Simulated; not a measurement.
# What PBE and r²SCAN cost for EuCd3

The system is a crystal of composition EuCd3. A run at the r²SCAN level (4 atoms, 8×8×8 k mesh) needed 42 s, on 2 threads of an Arm Neoverse V2. Every run below took under a minute.

Cell: 4 atoms, space group Pm-3m, edges of 4.759 Å, angles of 90°, 26.94 Å³ per atom. Single points with forces, stress and populations, computed with an electronic-structure code. Settings: an 8×8×8 k mesh; spin-polarised. Each one ran with 2 threads of an Arm Neoverse V2.
- PBE (plane waves to 420 eV with PAW): 14 s; no gap, pressure 0.0 GPa, net moment 7.42 μB
- r²SCAN (plane waves to 500 eV with PAW; also fields on a grid): 42 s; no gap, pressure −1.1 GPa, net moment 7.54 μB

No ratio is drawn from the two times, since the runs differ in settings.

The r²SCAN run was launched with `dft run input.yaml --threads 2 --pin off --max-ram 2662MiB --backend cpu --events-out ev --progress --plain --runs-dir out`.

Each time is the wall time of a single run on a host shared with other jobs, which makes it rough. The program was a development build of December 2026, and later builds may differ in speed. With spin, its times can include a search for a lower state. The results hold for the settings shown, and need not be converged.
